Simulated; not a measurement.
The cost of calculations on W23BiS47

The system is a supercell of composition W23BiS47. A run at the HSE06 level (71 atoms, 1×1×1 shifted k mesh) took 79 s, on one NVIDIA H100 GPU and 4 threads of an AMD EPYC 7R13 (Zen 3), building on an earlier run. Every run below took under five minutes.

Cell: 71 atoms, edges of 10.833, 10.833 and 12.165 Å, angles of 90°, 90° and 120°, 17.41 Å³ per atom. Single points with forces, computed with an electronic-structure code. Settings: spin-polarised; total moment held. Each one ran with one NVIDIA H100 GPU and 4 threads of an AMD EPYC 7R13 (Zen 3).

Method  Basis                         k mesh         Gap (eV)  Largest force (eV/Å)  Net moment (μB)  Wall time  Notes
PBE     PAW (an earlier set), 420 eV  2×2×2 shifted  0.07      0.206                 1.00             22 s       started from an earlier run; also populations, field gradients and analysis of states
r²SCAN  PAW (an earlier set), 500 eV  2×2×2 shifted  0.17      0.376                 1.00             23 s
HSE06   PAW (an earlier set), 420 eV  1×1×1 shifted  –         0.545                 –                79 s       started from an earlier run; also populations, field gradients and analysis of states

No ratio to PBE is drawn for r²SCAN or HSE06, since the runs differ in settings. At one k point in this cell, the results of HSE06 may be off.

Times are wall-clock times, each measured once on a shared host, where other jobs can slow it. Other jobs may have used the GPU too. The program was a development build of December 2026, and later builds may differ in speed. With spin, its times can include a search for a lower state. Gaps lie between the cell's highest filled and lowest empty level on the k mesh. Results belong to these settings; their convergence is not shown here.
